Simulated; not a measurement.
# Timings for Ta36N59O: PBEsol, HSE06 and more

The system is a supercell of composition Ta36N59O with a charge of +1 per cell. A run at the HSE06 level (96 atoms, 1×1×1 k mesh) needed 4.2 min, on 8 threads of an Arm Neoverse V1, building on an earlier run.

Cell: 96 atoms, edges of 11.632, 10.924 and 10.235 Å, angles of 90°, 90° and 110.8°, 12.67 Å³ per atom. Single points with forces, run with an electronic-structure code. Settings: no spin polarisation. Hardware for each run: 8 threads of an Arm Neoverse V1.

| Method | Basis | k mesh | Gap (eV) | Largest force (eV/Å) | Wall time | Notes |
| --- | --- | --- | --- | --- | --- | --- |
| PBEsol | PAW (an earlier set), 420 eV | 2×2×2 shifted | 1.78 | 0.261 | 2.4 min | started from an earlier run; also populations and analysis of states |
| r²SCAN | PAW (an earlier set), 500 eV | 1×1×1 | 1.69 | 0.242 | 33 s |  |
| HSE06 | PAW (an earlier set), 420 eV | 1×1×1 | 2.37 | 0.344 | 4.2 min | started from an earlier run; also populations and analysis of states |

No ratio to PBEsol is drawn for r²SCAN or HSE06, since the runs differ in settings.

The HSE06 run was launched with `dft run input.yaml --threads 8 --pin off --max-ram 19783MiB --backend cpu --events-out ev --progress --plain --runs-dir out`.

Times are wall-clock times, each measured once on a host shared with other jobs, which makes it rough. The program was a development build of December 2026, and later builds may differ in speed. Gaps lie between the cell's highest filled and lowest empty level on the k mesh. The results hold for the settings shown, and need not be converged.
